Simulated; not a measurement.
# C2H4ClNTe: results and run times by method

C2H4ClNTe (SMILES N=C(Cl)C[TeH]) has 9 atoms, and is taken here as neutral and with spin multiplicity 3, which need not be its ground state. A run at the ωB97X/ANO-RCC-VTZP level (248 basis functions) finished in 4.1 min, on 4 threads of an Arm Neoverse V2. Every run below took under five minutes.

Neighbour distances include: C–Te 2.16 Å, C–Cl 1.77 Å, C–N 1.25 Å, C–C 1.48 Å. Single point, run with an electronic-structure code. Settings: ANO-RCC-VTZP (248 functions); restricted open-shell. ωB97X took 4.1 min on 4 threads of an Arm Neoverse V2. Result: energy −7388.73526 hartree.

Another geometry was used too. Neighbour distances include: C–Te 2.13 Å, C–Cl 1.82 Å, C–N 1.19 Å, C–C 1.50 Å. The geometry need not be a minimum. Single point with forces, run with an electronic-structure code. Settings: def2-mTZVPP (145 functions); unrestricted; core potential. r²SCAN took 9.0 s on 4 threads of an Arm Neoverse V2. Result: energy −861.49310 hartree, dipole 1.54 D.

The ωB97X/ANO-RCC-VTZP run was launched with `dft run in.yaml --threads 4 --pin off --events-out ev --progress --plain --max-ram 10444MiB`.

Times are wall-clock times, each measured once on a shared host, where other jobs can slow it. The program was a development build of December 2026, and later builds may differ in speed. Unless noted, its times include a search for a lower state from other starts. The results hold for the settings shown, and need not be converged.
